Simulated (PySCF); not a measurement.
# Timings for C5H8ClN: PW91 and PBE0

C5H8ClN (SMILES CNC1CC1=CCl) has 15 atoms, and is taken here as neutral and with spin multiplicity 1. A TDDFT calculation at the PBE0/def2-SVPD level (211 basis functions) took 14 s in PySCF, on 1 thread of an AMD EPYC 9R45 (Zen 5). Every run below took under a minute.

Neighbour distances include: C–Cl 1.74 Å, C–N 1.43 to 1.45 Å, C–C 1.31 to 1.53 Å, N–H 1.02 Å. TDDFT calculations with polarisability, computed with PySCF 2.14.0 (with in-house routines). Settings: density fitting. Each run used 1 thread of an AMD EPYC 9R45 (Zen 5).
- PW91 (STO-3G, 47 functions; 3 singlets): 3.3 s; lowest singlet excitation 4.02 eV, HOMO–LUMO gap 3.94 eV
- PBE0 (def2-SVPD, 211 functions; 6 singlets and 2 triplets): 14 s; lowest singlet excitation 5.02 eV, HOMO–LUMO gap 6.30 eV

No cost ratio is given, since the runs differ in settings.

Times are wall-clock times, each measured once on a host shared with other jobs, which makes it rough. Results belong to these settings; their convergence is not shown here.
